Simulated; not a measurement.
Timings for C2H6N2Si: PBE, CCSD(T) and more

C2H6N2Si (SMILES NC1N=C1[SiH3]) has 11 atoms, and is taken here as neutral and with spin multiplicity 1. A run at the CCSD(T)/def2-TZVPP level (250 basis functions) needed 92 s, on 4 threads of an Arm Neoverse V2.

Neighbour distances include: Si–C 1.86 Å, C–N 1.27 to 1.50 Å, C–C 1.45 Å, Si–H 1.48 Å. Single points, run with an electronic-structure code. Hardware for each run: 4 threads of an Arm Neoverse V2.

Method     Basis                       Energy (hartree)  Correlation energy (hartree)  HOMO–LUMO gap (eV)  Dipole (D)  Wall time  Notes
PBE-D4     def2-TZVPP (250 functions)  −478.44908        –                             3.06                0.98        1.9 s      also forces
r²SCAN-D4  def2-TZVPP (250 functions)  −478.68920        –                             3.44                1.01        3.4 s      also forces
PBE0-D4    def2-TZVPP (250 functions)  −478.48531        –                             5.42                –           1.9 s
ωB97M-V    def2-TZVPP (250 functions)  −478.72617        –                             9.89                1.05        8.0 s      also forces
ωB97X-V    def2-TZVPP (250 functions)  −478.72110        –                             10.09               –           5.5 s
B2PLYP     def2-TZVPP (250 functions)  −478.54613        –                             –                   –           3.9 s      9 frozen orbitals
MP2        def2-QZVPP (478 functions)  −477.99258        −0.91041                      –                   –           17 s       9 frozen orbitals
CCSD(T)    def2-TZVPP (250 functions)  −477.99224        −0.92779                      –                   –           92 s       9 frozen orbitals

On like hardware and at like settings, r²SCAN-D4/def2-TZVPP took about 1.8 times as long as PBE-D4/def2-TZVPP, and ωB97M-V/def2-TZVPP about 4.2 times. No ratio to PBE-D4/def2-TZVPP is drawn for the other higher levels, since the runs differ in settings.

Neighbour distances at the start include: Si–C 1.79 Å, C–N 1.18 to 1.49 Å, C–C 1.40 Å, Si–H 1.46 to 1.52 Å. Geometry optimisations, run with an electronic-structure code.

Method   Basis                     Energy (hartree)  Dipole (D)  Wall time  Hardware
PBE-D4   def2-SVP (104 functions)  −478.13248        1.01        11 s       4 threads, Arm Neoverse V2
r²SCAN   6-31G* (91 functions)     −478.57626        0.86        45 s       2 threads, Intel Xeon Platinum 8488C (Sapphire Rapids)
PBE0-D4  6-31G (61 functions)      −478.26757        1.91        68 s       1 thread, AMD EPYC 7R43 (Zen 3)

No ratio to PBE-D4/def2-SVP is drawn for r²SCAN/6-31G* or PBE0-D4/6-31G, since the runs differ in hardware and settings.

The CCSD(T)/def2-TZVPP run was launched with:
    dft run in.yaml --threads 4 --pin off --events-out ev --progress --plain --max-ram 10444MiB

Times are wall-clock times, each measured once on a shared host, where other jobs can slow it. The program was a development build of December 2026, and later builds may differ in speed. Unless noted, its times include a search for a lower state from other starts. The results hold for the settings shown, and need not be converged.
